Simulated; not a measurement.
# Timings for Ni2H2: PBE, PBE0 and more

Ni2H2 has 4 atoms, and is taken here with a charge of −1 and with spin multiplicity 2. A run at the PBE0-D4/def2-TZVPD level (114 basis functions) needed 6.5 s, on 4 threads of an Arm Neoverse V1, building on an earlier run. Every run below took under five minutes.

Neighbour distances: Ni–Ni 2.22 Å, Ni–H 1.50 Å. Single points, computed with an electronic-structure code. Settings: def2-TZVPD (114 functions); unrestricted; no search from other starts; started from an earlier run. Each one ran with 4 threads of an Arm Neoverse V1.
- PBE-D4 (also forces): 4.1 s; energy −3017.41764 hartree
- r²SCAN-D4: 11 s; energy −3017.82963 hartree
- LC-ωPBE: 8.0 s; energy −3017.42052 hartree
- PBE0-D4: 6.5 s; energy −3017.34346 hartree
- ωB97M-V: 82 s; energy −3017.63749 hartree

No ratio to PBE-D4 is drawn for the higher levels, since the runs differ in settings. The highest filled level lies above zero in at least one run, where the extra charge is then held only by the finite basis. ⟨S²⟩ of the unrestricted determinant reaches 1.26, against 0.75 for a pure spin state.

The PBE0-D4 run was launched with `dft run in.yaml --threads 4 --pin off --events-out ev --progress --plain --max-ram 3916MiB`.

Times are wall-clock times, each measured once on a shared host, where other jobs can slow it. The program was a development build of December 2026, and later builds may differ in speed. The results hold for the settings shown, and need not be converged.
